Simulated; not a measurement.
# BC7 at 2 levels of theory: results, times and hardware

The system is a crystal of composition BC7. A run at the r²SCAN level (16 atoms, 6×6×4 k mesh) needed 20 s, on 1 thread of an Arm Neoverse V2. Every run below took under a minute.

Cell: 16 atoms, space group P6_3/mmc, edges of 5.040, 5.040 and 8.518 Å, angles of 90°, 90° and 120°, 11.71 Å³ per atom. Single points with forces and stress, run with an electronic-structure code. Settings: a 6×6×4 k mesh; no spin polarisation. Each run used 1 thread of an Arm Neoverse V2.
- PBE (plane waves to 420 eV with PAW): 9.1 s; no gap, pressure 0.0 GPa, largest force 0.017 eV/Å
- r²SCAN (plane waves to 500 eV with PAW): 20 s; no gap, pressure −2.6 GPa, largest force 0.102 eV/Å

No cost ratio is given, since the runs differ in settings.

The r²SCAN run was launched with `dft run input.yaml --threads 1 --pin off --max-ram 2560MiB --backend cpu --events-out ev --progress --plain --runs-dir out`.

Each time is the wall time of a single run on a shared host, where other jobs can slow it. The times of the program are those of a development build of December 2026. Results belong to these settings; their convergence is not shown here.
